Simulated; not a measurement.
# Timings for CH9NOSi: PBE, CCSD(T) and more

CH9NOSi has 13 atoms, and is taken here as neutral and with spin multiplicity 1. A run at the CCSD(T)/def2-TZVPP level (261 basis functions) needed 2.1 min, on 4 threads of an Arm Neoverse V2. Every run below took under five minutes.

Neighbour distances include: Si–O 1.65 Å, C–O 1.41 Å, Si–H 1.48 to 1.49 Å, N–H 1.01 Å. No bond of normal length joins CH6OSi and NH3, which come within 2.33 Å. The geometry need not be a minimum. Single points, computed with an electronic-structure code. Hardware for each run: 4 threads of an Arm Neoverse V2.

| Method | Basis | Energy (hartree) | Correlation energy (hartree) | HOMO–LUMO gap (eV) | Wall time | Notes |
| --- | --- | --- | --- | --- | --- | --- |
| BLYP-D4 | def2-TZVPP (261 functions) | −463.04030 | – | – | 1.6 s |  |
| PBE-D4 | def2-TZVPP (261 functions) | −462.72926 | – | – | 1.6 s |  |
| B97M-V | def2-TZVPP (261 functions) | −462.98524 | – | – | 7.0 s |  |
| r²SCAN-D4 | def2-TZVPP (261 functions) | −462.96867 | – | – | 3.2 s |  |
| HF | STO-3G (33 functions) | −455.80254 | – | – | 0.10 s |  |
| B3LYP-D4 | def2-TZVPP (261 functions) | −463.14013 | – | – | 1.9 s |  |
| PBE0-D4 | def2-TZVPP (261 functions) | −462.77368 | – | 7.98 | 2.2 s |  |
| ωB97M-V | def2-TZVPP (261 functions) | −462.98445 | – | – | 6.5 s |  |
| B2PLYP | def2-TZVPP (261 functions) | −462.83672 | – | – | 3.9 s | 8 frozen orbitals |
| MP2 | def2-QZVPP (511 functions) | −462.32206 | −0.84027 | – | 18 s | 8 frozen orbitals |
| RPA@PBE | def2-TZVPP (261 functions) | −462.73861 | −1.32509 | – | 4.2 s | 8 frozen orbitals |
| CCSD(T) | def2-TZVPP (261 functions) | −462.32337 | −0.85979 | – | 2.1 min | 8 frozen orbitals |

With matching settings and hardware, B2PLYP/def2-TZVPP took about 2.5 times as long as PBE-D4/def2-TZVPP, RPA@PBE/def2-TZVPP about 2.7 times and CCSD(T)/def2-TZVPP about 81 times. No ratio to PBE-D4/def2-TZVPP is drawn for MP2/def2-QZVPP, since the runs differ in settings.

The CCSD(T)/def2-TZVPP run was launched with `dft run in.yaml --threads 4 --pin off --events-out ev --progress --plain --max-ram 9574MiB`.

Each time is the wall time of a single run on a shared host, where other jobs can slow it. The program was a development build of December 2026, and later builds may differ in speed. Unless noted, its times include a search for a lower state from other starts. Results belong to these settings; their convergence is not shown here.
